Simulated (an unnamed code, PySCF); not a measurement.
# The cost of calculations on NbF4

NbF4 has 5 atoms, and is taken here as neutral and with spin multiplicity 2. A run at the CCSD(T)/def2-TZVP level (164 basis functions) took 90 s in the unnamed code, on 4 threads of an Arm Neoverse V1, building on an earlier run.

Neighbour distances: Nb–F 1.86 Å. Single points, run with the unnamed code. Settings: def2-TZVP (164 functions); unrestricted; no search from other starts; core potential; started from an earlier run. Each one ran with 4 threads of an Arm Neoverse V1.

| Method | Energy (hartree) | Correlation energy (hartree) | Wall time | Notes |
| --- | --- | --- | --- | --- |
| LDA | −454.15009 | – | 1.1 s |  |
| PBE-D4 | −456.44220 | – | 2.0 s |  |
| r²SCAN-D4 | −456.65989 | – | 4.5 s |  |
| HF | −454.55651 | – | 2.6 s |  |
| PBE0-D4 | −456.38747 | – | 3.3 s | also forces |
| ωB97M-V | −456.59619 | – | 9.5 s |  |
| RPA@PBE | −456.45591 | −2.01109 | 4.2 s | 4 frozen orbitals |
| CCSD(T) | −455.94714 | −1.39063 | 90 s | 4 frozen orbitals |

No ratio to PBE-D4 is drawn for the higher levels, because of different settings or a start from an earlier run.

Neighbour distances: Nb–F 1.86 Å. Single points, computed with PySCF 2.14.0. Settings: unrestricted; density fitting; core potential. Each run used 2 threads of an Intel Xeon 6975P-C (Granite Rapids).

| Method | Basis | Energy (hartree) | Correlation energy (hartree) | Notes |
| --- | --- | --- | --- | --- |
| PBE-D4 | def2-TZVPP (180 functions) | −456.45014 | – |  |
| r²SCAN-D4 | def2-TZVPP (180 functions) | −456.66894 | – |  |
| B3LYP-D4 | def2-TZVPP (180 functions) | −456.81573 | – |  |
| PBE-QIDH | def2-TZVPP (180 functions) | −456.28314 | – | 4 frozen orbitals |
| MP2 | def2-TZVPP (180 functions) | −455.98309 | −1.41358 | 4 frozen orbitals |
| CCSD(T) | def2-SVP (87 functions) | −455.08671 | −1.04859 | 4 frozen orbitals |

The CCSD(T)/def2-TZVP run was launched with `dft run in.yaml --threads 4 --pin off --events-out ev --progress --plain --max-ram 4787MiB`.

Times are wall-clock times, each measured once on a shared host, where other jobs can slow it. The unnamed code was a development build of December 2026, and later builds may differ in speed. Results belong to these settings; their convergence is not shown here.
